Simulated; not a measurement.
What PBE and PBE0 cost for W2N2

W2N2 has 4 atoms, and is taken here with a charge of −1 and with spin multiplicity 2. A run at the PBE0-D4/def2-TZVPD level (160 basis functions) finished in 9.0 s, on 2 threads of an Arm Neoverse V1, building on an earlier run.

Neighbour distances: W–W 2.08 Å, W–N 2.05 Å, N–N 1.13 Å. Single points, run with an electronic-structure code. Settings: def2-TZVPD (160 functions); unrestricted; no search from other starts; core potential; started from an earlier run. Hardware for each run: 2 threads of an Arm Neoverse V1.

Method     Energy (hartree)  Wall time
PBE-D4     −243.63495        17 s
r²SCAN-D4  −243.65260        16 s
PBE0-D4    −243.48183        9.0 s

No ratio to PBE-D4 is drawn for r²SCAN-D4 or PBE0-D4, because of a start from an earlier run. The highest filled level lies above zero in at least one run, where the extra charge is then held only by the finite basis. ⟨S²⟩ of the unrestricted determinant reaches 2.28, against 0.75 for a pure spin state.

The PBE0-D4 run was launched with:
    dft run in.yaml --threads 2 --pin off --events-out ev --progress --plain --max-ram 4352MiB

Each time is the wall time of a single run on a shared host, where other jobs can slow it. The program was a development build of December 2026, and later builds may differ in speed. The results hold for the settings shown, and need not be converged.
